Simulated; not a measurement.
# C4H5ClN2Si at 3 levels of theory: results, times and hardware

C4H5ClN2Si (SMILES [SiH3]c1cnc(Cl)nc1) has 13 atoms, and is taken here as neutral and with spin multiplicity 1. A run at the CCSD(T)/def2-SVP level (145 basis functions) finished in 72 s, on 2 threads of an Arm Neoverse V1.

Neighbour distances include: C–Cl 1.72 Å, Si–C 1.88 Å, C–N 1.32 to 1.33 Å, C–C 1.40 Å. Single points, run with an electronic-structure code. Each run used 2 threads of an Arm Neoverse V1.

| Method | Basis | Energy (hartree) | Correlation energy (hartree) | Wall time | Notes |
| --- | --- | --- | --- | --- | --- |
| MP2 | def2-TZVPP (340 functions) | −1013.14125 | −1.31870 | 27 s | 16 frozen orbitals |
| CCSD(T) | def2-SVP (145 functions) | −1012.41987 | −1.15517 | 72 s | 16 frozen orbitals |

No cost ratio is given, since the runs differ in settings.

Another geometry was used too. Neighbour distances include: C–Cl 1.70 Å, Si–C 1.89 Å, C–N 1.32 Å, C–C 1.39 Å. Single point, run with an electronic-structure code. Settings: def2-SVP (145 functions); no search from other starts. r²SCAN-D4 took 5.4 s on 2 threads of an Arm Neoverse V1. Result: energy −1013.98281 hartree, HOMO–LUMO gap 4.02 eV.

The CCSD(T)/def2-SVP run was launched with `dft run input.yaml --threads 2 --pin off --max-ram 5220MiB --events-out events.jsonl --progress --plain --runs-dir runs`.

Times are wall-clock times, each measured once on a shared host, where other jobs can slow it. The times of the program are those of a development build of December 2026. Unless noted, its times include a search for a lower state from other starts. The results hold for the settings shown, and need not be converged.
